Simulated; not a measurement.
# Timings for C2H4Li2: HF and r²SCAN

C2H4Li2 has 8 atoms, and is taken here as neutral and with spin multiplicity 1. A run at the r²SCAN-D4/def2-SVP level (66 basis functions) took 1.9 s, on 1 thread of an Arm Neoverse V2. Every run below took under ten seconds.

Neighbour distances include: C–C 1.21 Å, Li–C 1.97 to 2.47 Å, Li–Li 2.46 Å, C–H 1.06 Å. No bond of normal length joins C2H2Li2, H and H, which come within 0.81 Å. Single points, run with an electronic-structure code. Each run used 1 thread of an Arm Neoverse V2.

| Method | Basis | Energy (hartree) | Wall time | Notes |
| --- | --- | --- | --- | --- |
| r²SCAN-D4 | def2-SVP (66 functions) | −93.42483 | 1.9 s | no search from other starts |
| HF | STO-3G (24 functions) | −91.67242 | 0.12 s |  |

No cost ratio is given, since the runs differ in settings.

The r²SCAN-D4/def2-SVP run was launched with `dft run input.yaml --threads 1 --pin off --max-ram 2610MiB --events-out events.jsonl --progress --plain --runs-dir runs`.

Times are wall-clock times, each measured once on a shared host, where other jobs can slow it. The times of the program are those of a development build of December 2026. Unless noted, its times include a search for a lower state from other starts. The results hold for the settings shown, and need not be converged.
